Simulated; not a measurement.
# What HF and r²SCAN cost for C7H9P

C7H9P (SMILES Cc1ccccc1P) has 17 atoms, and is taken here as neutral and with spin multiplicity 1. A run at the r²SCAN-D4/def2-SVP level (161 basis functions) took 3.9 s, on 4 threads of an Arm Neoverse V1. Every run below took under ten seconds.

Neighbour distances: C–P 1.83 Å, C–C 1.38 to 1.50 Å, P–H 1.39 to 1.40 Å, C–H 1.08 to 1.09 Å. Single points, computed with an electronic-structure code. Each run used 4 threads of an Arm Neoverse V1.

| Method | Basis | Energy (hartree) | Wall time | Notes |
| --- | --- | --- | --- | --- |
| r²SCAN-D4 | def2-SVP (161 functions) | −613.01724 | 3.9 s | no search from other starts |
| HF | STO-3G (53 functions) | −603.97444 | 0.26 s |  |

No cost ratio is given, since the runs differ in settings.

The r²SCAN-D4/def2-SVP run was launched with `dft run input.yaml --threads 4 --pin off --max-ram 7830MiB --events-out events.jsonl --progress --plain --runs-dir runs`.

Times are wall-clock times, each measured once on a shared host, where other jobs can slow it. The times of the program are those of a development build of December 2026. Unless noted, its times include a search for a lower state from other starts. The results hold for the settings shown, and need not be converged.
